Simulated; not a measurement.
# C2H5BrO at 9 levels of theory: results, times and hardware

C2H5BrO (SMILES OCCBr) has 9 atoms, and is taken here as neutral and with spin multiplicity 1. A run at the MP2/def2-QZVPP level (398 basis functions) needed 40 s, on 4 threads of an Intel Xeon at 2.5 GHz (Skylake/Cascade Lake). Every run below took under five minutes.

Neighbour distances include: C–Br 1.95 Å, C–O 1.40 Å, C–C 1.51 Å, O–H 0.96 Å. Single points, computed with an electronic-structure code. Each run used 4 threads of an Intel Xeon at 2.5 GHz (Skylake/Cascade Lake).

| Method | Basis | Energy (hartree) | Correlation energy (hartree) | Wall time | Notes |
| --- | --- | --- | --- | --- | --- |
| LDA | def2-TZVPP | −2723.81866 | – | 2.4 s |  |
| PBE-D4 | def2-TZVPP | −2728.09193 | – | 3.4 s |  |
| r²SCAN-D4 | def2-TZVPP | −2728.56130 | – | 6.2 s |  |
| B3LYP-D4 | def2-TZVPP | −2728.70436 | – | 4.4 s |  |
| PBE0-D4 | def2-SVP (99 functions) | −2727.69915 | – | 2.5 s |  |
| ωB97M-V | def2-TZVPP | −2728.45061 | – | 13 s |  |
| B2PLYP | def2-TZVPP | −2728.15450 | – | 11 s | 12 frozen orbitals |
| MP2 | def2-QZVPP (398 functions) | −2727.26788 | −1.22615 | 40 s | 12 frozen orbitals |
| CCSD(T) | def2-TZVPP | −2726.91175 | −0.92665 | 2.5 min | 12 frozen orbitals |

At the same numerical settings on the same kind of machine, ωB97M-V/def2-TZVPP took about 3.8 times as long as PBE-D4/def2-TZVPP, B2PLYP/def2-TZVPP about 3.3 times and CCSD(T)/def2-TZVPP about 44 times. No ratio to PBE-D4/def2-TZVPP is drawn for PBE0-D4/def2-SVP or MP2/def2-QZVPP, since the runs differ in settings.

The MP2/def2-QZVPP run was launched with `dft run input.yaml --threads 4 --pin off --max-ram 10240MiB --backend cpu --events-out ev --progress --plain --runs-dir out`.

Times are wall-clock times, each measured once on a host shared with other jobs, which makes it rough. The times of the program are those of a development build of December 2026. Unless noted, its times include a search for a lower state from other starts. The results hold for the settings shown, and need not be converged.
